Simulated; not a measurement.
# Si30Sb: results and run times by method

The system is a supercell of composition Si30Sb. A run at the HSE06 level (31 atoms, 1×1×1 shifted k mesh) took 18 s, on 8 threads of an AMD EPYC 9R45 (Zen 5), building on an earlier run.

Cell: 31 atoms, edges of 9.474 Å, angles of 109.5°, 21.12 Å³ per atom. Single points with forces, run with an electronic-structure code. Settings: a 1×1×1 shifted k mesh; spin-polarised; total moment held. Hardware for each run: 8 threads of an AMD EPYC 9R45 (Zen 5).

| Method | Basis | Gap (eV) | Largest force (eV/Å) | Net moment (μB) | Wall time | Notes |
| --- | --- | --- | --- | --- | --- | --- |
| LDA | PAW (an earlier set), 420 eV | 0.15 | 0.173 | 1.00 | 2.0 s |  |
| PBE | PAW (an earlier set), 550 eV | 0.35 | 0.017 | 1.00 | 2.8 s |  |
| r²SCAN | PAW (an earlier set), 500 eV | 0.74 | 0.265 | 1.00 | 4.4 s |  |
| HSE06 | PAW (an earlier set), 420 eV | – | 0.297 | – | 18 s | started from an earlier run; also populations, field gradients and analysis of states |

No ratio to PBE is drawn for r²SCAN or HSE06, since the runs differ in settings. At one k point in this cell, the results of HSE06 may be off.

The HSE06 run was launched with `dft run input.yaml --threads 8 --pin off --max-ram 18841MiB --backend cpu --events-out ev --progress --plain --runs-dir out`.

Times are wall-clock times, each measured once on a host shared with other jobs, which makes it rough. The program was a development build of December 2026, and later builds may differ in speed. With spin, its times can include a search for a lower state. Gaps lie between the cell's highest filled and lowest empty level on the k mesh. The 1×1×1 mesh is coarse, and a denser one would cost more. The results hold for the settings shown, and need not be converged.
